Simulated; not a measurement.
# The cost of calculations on B5P5

B5P5 has 10 atoms, and is taken here as neutral and with spin multiplicity 1. A run at the CCSD(T)/def2-SVP level (160 basis functions) took 28 s, on 4 threads of an Arm Neoverse V2, building on an earlier run. Every run below took under a minute.

Neighbour distances: P–P 2.40 Å, B–P 1.75 to 1.93 Å, B–B 1.63 to 2.04 Å. Single points, computed with an electronic-structure code. Settings: no search from other starts. Each run used 4 threads of an Arm Neoverse V2.

| Method | Basis | Energy (hartree) | Correlation energy (hartree) | HOMO–LUMO gap (eV) | Dipole (D) | Wall time | Notes |
| --- | --- | --- | --- | --- | --- | --- | --- |
| PBE-D4 | def2-TZVP (340 functions) | −1830.15440 | – | 0.95 | – | 5.5 s | started from an earlier run |
| B97M-V | def2-TZVP (340 functions) | −1830.73546 | – | 1.08 | – | 24 s | started from an earlier run |
| r²SCAN-D4 | def2-TZVP (340 functions) | −1830.89200 | – | 1.05 | – | 12 s | started from an earlier run |
| HF | 6-31G (110 functions) | −1826.67758 | – | 6.17 | – | 1.1 s |  |
| B3LYP-D4 | def2-TZVP (340 functions) | −1831.19081 | – | 1.95 | – | 12 s | started from an earlier run |
| PBE0-D4 | def2-TZVP (340 functions) | −1830.28812 | – | 2.21 | 0.43 | 22 s | started from an earlier run; also forces |
| MP2 | def2-TZVP (340 functions) | −1828.30471 | −1.22707 | – | – | 13 s | 30 frozen orbitals; started from an earlier run |
| RPA@PBE | def2-TZVP (340 functions) | −1828.94102 | −1.97364 | – | – | 16 s | 30 frozen orbitals; started from an earlier run |
| CCSD(T) | def2-SVP (160 functions) | −1827.49157 | −1.12567 | – | – | 28 s | 30 frozen orbitals; started from an earlier run |

No ratio to PBE-D4/def2-TZVP is drawn for the higher levels, because of different settings or a start from an earlier run.

The CCSD(T)/def2-SVP run was launched with `dft run in.yaml --threads 4 --pin off --events-out ev --progress --plain --max-ram 6963MiB`.

Each time is the wall time of a single run on a shared host, where other jobs can slow it. The program was a development build of December 2026, and later builds may differ in speed. Results belong to these settings; their convergence is not shown here.
